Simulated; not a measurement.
# How long does r²SCAN take for W2Mo?

The system is a crystal of composition W2Mo. A run at the r²SCAN level (3 atoms, 12×12×16 k mesh) took 35 s, on 4 threads of an Intel Xeon at 2.7 GHz. Every run below took under ten minutes.

Cell: 3 atoms, space group P-3m1, edges of 4.491, 4.491 and 2.751 Å, angles of 90°, 90° and 120°, 16.02 Å³ per atom. Single points with forces, stress, bands on a path, DOS, Bader charges, populations and fields on a grid, run with an electronic-structure code. Settings: a 12×12×16 k mesh; no spin polarisation. Each run used 4 threads of an Intel Xeon at 2.7 GHz.

| Method | Basis | Gap (eV) | Pressure (GPa) | Largest force (eV/Å) | Wall time |
| --- | --- | --- | --- | --- | --- |
| PBE | PAW, 420 eV | none | 0.0 | 0.003 | 22 s |
| PBEsol | PAW, 420 eV | none | −8.3 | 0.008 | 22 s |
| r²SCAN | PAW, 500 eV | none | −3.7 | 0.006 | 35 s |

No ratio to PBE is drawn for r²SCAN, since the runs differ in settings.

Starting cell: 6 atoms, space group P-3m1, edges of 4.472, 4.472 and 5.477 Å, angles of 90°, 90° and 120°, 15.81 Å³ per atom. Relaxation of cell and atoms, computed with an electronic-structure code. Settings: plane waves to 500 eV with PAW; a 12×12×8 k mesh; no spin polarisation. r²SCAN took 7.6 min on 1 thread of an Intel Xeon at 2.5 GHz (Skylake/Cascade Lake). Result: relaxed volume 15.82 Å³/atom, no gap.

The r²SCAN (single point) run was launched with `dft run input.yaml --threads 4 --pin off --max-ram 8192MiB --backend cpu --events-out ev --progress --plain --runs-dir out`.

Times are wall-clock times, each measured once on a shared host, where other jobs can slow it. The program was a development build of December 2026, and later builds may differ in speed. The results hold for the settings shown, and need not be converged.
